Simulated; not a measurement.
# What PBE and CCSD(T) cost for CH4ISi

CH4ISi has 7 atoms, and is taken here with a charge of +1 and with spin multiplicity 1. A run at the CCSD(T)/def2-TZVPP level (179 basis functions) took 57 s, on 2 threads of an Arm Neoverse V2.

Neighbour distances: C–I 1.98 Å, Si–C 1.89 Å, I–H 1.67 Å, Si–H 1.48 to 1.50 Å. Single points, computed with an electronic-structure code. Settings: def2-TZVPP (179 functions); core potential. Each run used 2 threads of an Arm Neoverse V2.

| Method | Energy (hartree) | Correlation energy (hartree) | HOMO–LUMO gap (eV) | Wall time | Notes |
| --- | --- | --- | --- | --- | --- |
| PBE-D4 | −627.05269 | – | – | 1.7 s |  |
| r²SCAN-D4 | −627.32518 | – | – | 3.4 s |  |
| B3LYP-D4 | −627.38957 | – | – | 2.0 s |  |
| PBE0-D4 | −627.10062 | – | 3.64 | 2.2 s |  |
| ωB97M-V | −627.18834 | – | – | 8.0 s |  |
| CCSD(T) | −626.15530 | −0.79875 | – | 57 s | 10 frozen orbitals |

At the same numerical settings on the same kind of machine, r²SCAN-D4 took about 2.0 times as long as PBE-D4, ωB97M-V about 4.7 times and CCSD(T) about 33 times.

The CCSD(T) run was launched with `dft run in.yaml --threads 2 --pin off --events-out ev --progress --plain --max-ram 4352MiB`.

Each time is the wall time of a single run on a host shared with other jobs, which makes it rough. The program was a development build of December 2026, and later builds may differ in speed. Unless noted, its times include a search for a lower state from other starts. Results belong to these settings; their convergence is not shown here.
